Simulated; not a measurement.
# Timings for Cs8Sn7GeBr24: PBEsol and HSE06

The system is a supercell of composition Cs8Sn7GeBr24. A run at the HSE06 level (40 atoms, 1×1×1 shifted k mesh) needed 4.4 min, on 7 threads of an Arm Neoverse V2. Every run below took under ten minutes.

Cell: 40 atoms, edges of 11.500 Å, angles of 90°, 38.02 Å³ per atom. Single point with forces, populations and analysis of states, computed with an electronic-structure code. Settings: plane waves to 420 eV with PAW; a 1×1×1 shifted k mesh; no spin polarisation; symmetry off. HSE06 took 4.4 min on 7 threads of an Arm Neoverse V2. Result: gap 2.93 eV, largest force 0.032 eV/Å.

Starting cell: 40 atoms, edges of 11.500 Å, angles of 90°, 38.02 Å³ per atom. Its atoms' positions may differ from those above. Relaxation of the atoms, run with an electronic-structure code. Further output: populations. Settings: plane waves to 420 eV with PAW; a 1×1×1 shifted k mesh; no spin polarisation; symmetry off. PBEsol took 4.9 min on 7 threads of an Arm Neoverse V2. Result: gap 2.43 eV.

The HSE06 run was launched with `dft run in.yaml --threads 7 --pin off --max-ram 13300MiB --runs-dir r --events-out ev --progress --plain`.

Each time is the wall time of a single run on a shared host, where other jobs can slow it. The times of the program are those of a development build of December 2026. Gaps lie between the cell's highest filled and lowest empty level on the k mesh. Results belong to these settings; their convergence is not shown here.
